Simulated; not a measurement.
# The cost of calculations on Sc2Te3

The system is a crystal of composition Sc2Te3. A relaxation of cell and atoms at the r²SCAN+rVV10 level (10 atoms, 4×4×4 k mesh) took 6.5 min, on 4 threads of an AMD EPYC (Zen 3).

Starting cell: 10 atoms, space group Fmmm, edges of 8.209, 9.089 and 6.270 Å, angles of 61.4°, 76.5° and 42.1°, 26.96 Å³ per atom. Relaxation of cell and atoms, computed with an electronic-structure code. Settings: plane waves to 500 eV with PAW; a 4×4×4 k mesh; no spin polarisation. r²SCAN+rVV10 took 6.5 min on 4 threads of an AMD EPYC (Zen 3). Result: relaxed volume 29.32 Å³/atom, no gap.

Starting cell: 10 atoms, space group Fmmm, edges of 8.732, 8.526 and 6.506 Å, angles of 69.5°, 66.2° and 44.3°, 30.79 Å³ per atom. Relaxation of cell and atoms, computed with an electronic-structure code. Further output: fields on a grid. Settings: plane waves to 420 eV with PAW; a 4×4×4 k mesh; no spin polarisation. PBEsol took 3.1 min on 4 threads of an AMD EPYC (Zen 3). Result: relaxed volume 26.96 Å³/atom, no gap.

The r²SCAN+rVV10 run was launched with `dft run input.yaml --threads 4 --pin off --max-ram 4608MiB --backend cpu --events-out ev --progress --plain --runs-dir out`.

Times are wall-clock times, each measured once on a shared host, where other jobs can slow it. The times of the program are those of a development build of December 2026. The results hold for the settings shown, and need not be converged.
